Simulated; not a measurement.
The cost of calculations on Mo3Si

The system is a crystal of composition Mo3Si. A run at the r²SCAN level (8 atoms, 6×6×8 k mesh) took 23 s, on 1 thread of an Intel Xeon at 2.7 GHz. Every run below took under five minutes.

Cell: 8 atoms, space group P6_3/mmc, edges of 5.422, 5.422 and 4.707 Å, angles of 90°, 90° and 120°, 14.98 Å³ per atom. Single points with forces and stress, computed with an electronic-structure code. Settings: a 6×6×8 k mesh; no spin polarisation. Each one ran with 1 thread of an Intel Xeon at 2.7 GHz.

Method  Basis        Gap (eV)  Pressure (GPa)  Largest force (eV/Å)  Wall time  Notes
PBE     PAW, 420 eV  none      0.0             0.000                 1.9 min    also bands on a path, DOS, Bader charges, populations and fields on a grid
r²SCAN  PAW, 500 eV  none      −2.8            0.096                 23 s

No cost ratio is given, since the runs differ in settings.

The r²SCAN run was launched with:
    dft run input.yaml --threads 1 --pin off --max-ram 2560MiB --backend cpu --events-out ev --progress --plain --runs-dir out

Each time is the wall time of a single run on a shared host, where other jobs can slow it. The program was a development build of December 2026, and later builds may differ in speed. Results belong to these settings; their convergence is not shown here.
